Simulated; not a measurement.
# Na6H6: results and run times by method

Na6H6 has 12 atoms, and is taken here as neutral and with spin multiplicity 1. A run at the CCSD(T)/def2-SVP level (120 basis functions) needed 50 s, on 4 threads of an Arm Neoverse N1, building on an earlier run. Every run below took under a minute.

Neighbour distances: Na–Na 2.97 to 3.91 Å, Na–H 2.02 to 2.45 Å. Single points, run with an electronic-structure code. Settings: no search from other starts; started from an earlier run. Hardware for each run: 4 threads of an Arm Neoverse N1.

| Method | Basis | Energy (hartree) | Correlation energy (hartree) | HOMO–LUMO gap (eV) | Dipole (D) | Wall time | Notes |
| --- | --- | --- | --- | --- | --- | --- | --- |
| LDA | def2-TZVP (228 functions) | −972.18403 | – | 2.78 | – | 3.1 s |  |
| PBE-D4 | def2-TZVP (228 functions) | −976.63726 | – | 2.83 | 3.80 | 7.0 s | also forces |
| r²SCAN-D4 | def2-TZVP (228 functions) | −977.16515 | – | 3.46 | – | 13 s |  |
| CAM-B3LYP-D4 | def2-TZVP (228 functions) | −977.31121 | – | 6.24 | – | 9.5 s |  |
| PBE0-D4 | def2-TZVP (228 functions) | −976.73181 | – | 4.38 | – | 8.5 s |  |
| CCSD(T) | def2-SVP (120 functions) | −974.41794 | −0.18768 | – | – | 50 s | 6 frozen orbitals |

No ratio to PBE-D4/def2-TZVP is drawn for the higher levels, since the runs differ in settings.

The CCSD(T)/def2-SVP run was launched with `dft run in.yaml --threads 4 --pin off --events-out ev --progress --plain --max-ram 8704MiB`.

Times are wall-clock times, each measured once on a host shared with other jobs, which makes it rough. The program was a development build of December 2026, and later builds may differ in speed. Results belong to these settings; their convergence is not shown here.
